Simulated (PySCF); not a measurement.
# C4H11OSi: results and run times by method

C4H11OSi (SMILES COC[Si+](C)C) has 17 atoms, and is taken here with a charge of +1 and with spin multiplicity 1. An NMR calculation at the PBE0/pcSseg-1 level (164 basis functions) took 28 s in PySCF, on 1 thread of an Arm Neoverse V1.

Neighbour distances: Si–C 1.81 to 1.94 Å, C–O 1.40 to 1.51 Å, C–H 1.03 to 1.15 Å. TDDFT calculation with polarisability and fields on a grid, computed with PySCF 2.14.0 (with in-house routines). Settings: def2-SVPD (215 functions); density fitting. CAM-B3LYP (5 singlets and 2 triplets) took 45 s on 1 thread of an Arm Neoverse V1. Result: lowest singlet excitation 3.75 eV, HOMO–LUMO gap 6.85 eV.

The geometry is the same as above. NMR calculation with field gradients and fields on a grid, run with PySCF 2.14.0 (with in-house routines). Settings: pcSseg-1 (164 functions); density fitting. PBE0 took 28 s on 1 thread of an Arm Neoverse V1. Result: mean C shielding 138.5 ppm, mean H shielding 28.31 ppm, HOMO–LUMO gap 4.10 eV.

Each time is the wall time of a single run on a shared host, where other jobs can slow it. The results hold for the settings shown, and need not be converged.
